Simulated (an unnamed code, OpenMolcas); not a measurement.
# TlCl: results and run times by method

TlCl has 2 atoms, and is taken here with a charge of −1 and with spin multiplicity 2. A run at the MP2/x2c-QZVPall level (212 basis functions) took 65 s in the unnamed code, on 1 thread of an Arm Neoverse V1.

Neighbour distances: Tl–Cl 2.48 Å. Single points, computed with the unnamed code. Settings: unrestricted. Hardware for each run: 1 thread of an Arm Neoverse V1.

| Method | Basis | Energy (hartree) | Correlation energy (hartree) | Wall time | Notes |
| --- | --- | --- | --- | --- | --- |
| PBEsol-D3(BJ)-ATM | def2-QZVP (152 functions) | −631.80603 | – | 13 s | core potential; also forces |
| MP2 | x2c-QZVPall (212 functions) | −20709.13276 | −0.66104 | 65 s | 39 frozen orbitals |

No cost ratio is given, since the runs differ in settings.

The geometry is the same as above. Single point, computed with OpenMolcas 26.06. Settings: def2-QZVPPD (167 functions); unrestricted; RICD fitting; core potential. B3LYP5 result: energy −632.77279 hartree.

The highest filled level lies above zero in at least one run, where the extra charge is then held only by the finite basis.

The MP2/x2c-QZVPall run was launched with `dft run input.yaml --threads 1 --pin off --max-ram 3480MiB --events-out events.jsonl --progress --plain --runs-dir runs`.

Each time is the wall time of a single run on a shared host, where other jobs can slow it. The unnamed code was a development build of December 2026, and later builds may differ in speed. Unless noted, its times include a search for a lower state from other starts. Results belong to these settings; their convergence is not shown here.
